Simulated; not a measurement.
# How long does PBE0 take for Cd6H18Se6?

Cd6H18Se6 has 30 atoms, and is taken here with a charge of −1 and with spin multiplicity 2. A run at the PBE0-D4/def2-TZVP level (636 basis functions) finished in 16 s, on one NVIDIA H100 GPU and 2 threads of an AMD EPYC 7R13 (Zen 3), building on an earlier run.

Neighbour distances include: Cd–Cd 3.16 to 3.17 Å, Cd–Se 2.70 to 2.94 Å, Cd–H 1.70 to 1.71 Å, Se–H 1.47 Å. No bond of normal length joins Cd6H12Se6, H2, H2 and H2, which come within 2.52 Å. Single points, run with an electronic-structure code. Settings: def2-TZVP (636 functions); unrestricted; no search from other starts; density fitting; core potential; started from an earlier run. Each one ran with one NVIDIA H100 GPU and 2 threads of an AMD EPYC 7R13 (Zen 3).

| Method | Energy (hartree) | Wall time |
| --- | --- | --- |
| PBE-D4 | −15424.81759 | 10 s |
| PBE0-D4 | −15425.24103 | 16 s |

No ratio is drawn from the two times, because of a start from an earlier run.

The PBE0-D4 run was launched with `dft run in.yaml --threads 2 --pin off --events-out ev --progress --plain --max-ram 32768MiB --backend cuda --devices 0, --max-vram 18GiB`.

Each time is the wall time of a single run on a host shared with other jobs, which makes it rough. Other jobs may have used the GPU too. The times of the program are those of a development build of December 2026. Results belong to these settings; their convergence is not shown here.
